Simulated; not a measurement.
In13P13H32: results and run times by method

In13P13H32 has 58 atoms, and is taken here as neutral and with spin multiplicity 1. A run at the RPA@PBE/def2-SVP level (732 basis functions) finished in 19 s, on one NVIDIA H100 GPU and 11 threads of an AMD EPYC 7R13 (Zen 3), building on an earlier run.

Neighbour distances: In–P 2.53 to 2.68 Å, In–H 1.74 to 1.75 Å, P–H 1.43 to 1.44 Å. Single points, run with an electronic-structure code. Settings: no search from other starts; core potential; started from an earlier run. Each one ran with one NVIDIA H100 GPU and 11 threads of an AMD EPYC 7R13 (Zen 3).

Method     Basis                       Energy (hartree)  Correlation energy (hartree)  HOMO–LUMO gap (eV)  Dipole (D)  Wall time  Notes
PBE-D4     def2-SVP (732 functions)    −6925.71751       –                             3.39                –           5.5 s      density fitting
r²SCAN-D4  def2-TZVP (1323 functions)  −6929.95701       –                             3.71                1.77        14 s       density fitting; also forces
PBE0-D4    def2-SVP (732 functions)    −6926.16834       –                             5.03                –           7.5 s      density fitting
MP2        def2-SVP (732 functions)    −6909.86115       −2.85161                      –                   –           12 s       117 frozen orbitals
RPA@PBE    def2-SVP (732 functions)    −6911.71947       −5.12674                      –                   –           19 s       117 frozen orbitals

No ratio to PBE-D4/def2-SVP is drawn for the higher levels, because of different settings or a start from an earlier run.

The RPA@PBE/def2-SVP run was launched with:
    dft run in.yaml --threads 11 --pin off --events-out ev --progress --plain --max-ram 174080MiB --backend cuda --devices 0, --max-vram 75GiB

Times are wall-clock times, each measured once on a host shared with other jobs, which makes it rough. The times of the program are those of a development build of December 2026. The results hold for the settings shown, and need not be converged.
